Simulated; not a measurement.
# What PBE and PBE0 cost for CH4FN3Si

CH4FN3Si (SMILES N=C1N[Si]1(N)F) has 10 atoms, and is taken here as neutral and with spin multiplicity 1. A geometry optimisation at the PBE0-D4/def2-SVP level (108 basis functions) took 73 s, on 2 threads of an Arm Neoverse N1. Every run below took under five minutes.

Neighbour distances at the start include: Si–F 1.67 Å, Si–N 1.64 to 1.68 Å, Si–C 1.72 Å, C–N 1.30 to 1.32 Å. Geometry optimisations, computed with an electronic-structure code. Settings: def2-SVP (108 functions).

| Method | Energy (hartree) | Dipole (D) | Wall time | Hardware | Notes |
| --- | --- | --- | --- | --- | --- |
| PBE | −593.36108 | 3.40 | 28 s | 2 threads, Intel Xeon Platinum 8488C (Sapphire Rapids) |  |
| PBE0-D4 | −593.39868 | 3.69 | 73 s | 2 threads, Arm Neoverse N1 | no search from other starts |

No ratio is drawn from the two times, since the runs differ in hardware and settings.

The PBE0-D4 run was launched with `dft run input.yaml --threads 2 --pin off --max-ram 3072MiB --backend cpu --events-out ev --progress --plain --runs-dir out`.

Times are wall-clock times, each measured once on a host shared with other jobs, which makes it rough. The times of the program are those of a development build of December 2026. Unless noted, its times include a search for a lower state from other starts. Results belong to these settings; their convergence is not shown here.
